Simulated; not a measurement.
# The cost of calculations on CoH6O3F3

CoH6O3F3 has 13 atoms, and is taken here with a charge of +1 and with spin multiplicity 2. A run at the PBE0-D4/def2-TZVP level (267 basis functions) needed 41 s, on 4 threads of an Intel Xeon Platinum 8488C (Sapphire Rapids). Every run below took under a minute.

Neighbour distances: Co–F 1.78 to 1.85 Å, Co–O 1.92 to 1.96 Å, O–H 0.97 to 0.99 Å. Single points, run with an electronic-structure code. Settings: def2-TZVP (267 functions); unrestricted; no search from other starts. Each run used 4 threads of an Intel Xeon Platinum 8488C (Sapphire Rapids).
- PBE-D4 (started from an earlier run): 7.0 s; energy −1910.87523 hartree
- r²SCAN-D4 (started from an earlier run): 14 s; energy −1911.37318 hartree
- PBE0-D4: 41 s; energy −1910.79871 hartree

No ratio to PBE-D4 is drawn for r²SCAN-D4 or PBE0-D4, because of different settings or a start from an earlier run.

The PBE0-D4 run was launched with `dft run in.yaml --threads 4 --pin off --events-out ev --progress --plain --max-ram 8704MiB`.

Times are wall-clock times, each measured once on a host shared with other jobs, which makes it rough. The times of the program are those of a development build of December 2026. The results hold for the settings shown, and need not be converged.
